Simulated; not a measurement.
# K3TaN2 at 2 levels of theory: results, times and hardware

The system is a crystal of composition K3TaN2. A run at the r²SCAN level (6 atoms, 12×12×2 k mesh) took 21 s, on 1 thread of an Intel Xeon Platinum 8259CL (Cascade Lake).

Starting cell: 6 atoms, space group P-3m1, edges of 3.502, 3.502 and 10.864 Å, angles of 90°, 90° and 120°, 19.23 Å³ per atom. Relaxation of cell and atoms, run with an electronic-structure code. Settings: plane waves to 420 eV with PAW; a 6×6×2 k mesh; no spin polarisation. PBE took 45 s on 1 thread of an Intel Xeon Platinum 8259CL (Cascade Lake). Result: relaxed volume 22.83 Å³/atom, no gap.

Another cell: 6 atoms, space group P-3m1, edges of 3.301, 3.301 and 14.485 Å, angles of 90°, 90° and 120°, 22.78 Å³ per atom. Single point with forces and stress, run with an electronic-structure code. Settings: plane waves to 500 eV with PAW; a 12×12×2 k mesh; no spin polarisation. r²SCAN took 21 s on 1 thread of an Intel Xeon Platinum 8259CL (Cascade Lake). Result: no gap, pressure −1.6 GPa, largest force 0.217 eV/Å.

The r²SCAN run was launched with `dft run input.yaml --threads 1 --pin off --max-ram 2560MiB --backend cpu --events-out ev --progress --plain --runs-dir out`.

Times are wall-clock times, each measured once on a host shared with other jobs, which makes it rough. The program was a development build of December 2026, and later builds may differ in speed. The results hold for the settings shown, and need not be converged.
